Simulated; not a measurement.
# The cost of calculations on YIr3

The system is a crystal of composition YIr3. A relaxation of cell and atoms at the r²SCAN level (4 atoms, 4×4×4 k mesh) needed 23 s, on 1 thread of an Arm Neoverse V1.

Starting cell: 4 atoms, space group Fm-3m, edges of 4.743 Å, angles of 60°, 18.86 Å³ per atom. Relaxations of cell and atoms, computed with an electronic-structure code. Settings: a 4×4×4 k mesh; no spin polarisation.
- PBE (plane waves to 420 eV with PAW): 14 s on 1 thread of an AMD EPYC 7R43 (Zen 3); relaxed volume 17.26 Å³/atom, no gap
- r²SCAN (plane waves to 500 eV with PAW): 23 s on 1 thread of an Arm Neoverse V1; relaxed volume 16.94 Å³/atom, no gap

No cost ratio is given, since the runs differ in hardware and settings.

The r²SCAN run was launched with `dft run input.yaml --threads 1 --pin off --max-ram 3072MiB --backend cpu --events-out ev --progress --plain --runs-dir out`.

Times are wall-clock times, each measured once on a shared host, where other jobs can slow it. The times of the program are those of a development build of December 2026. The results hold for the settings shown, and need not be converged.
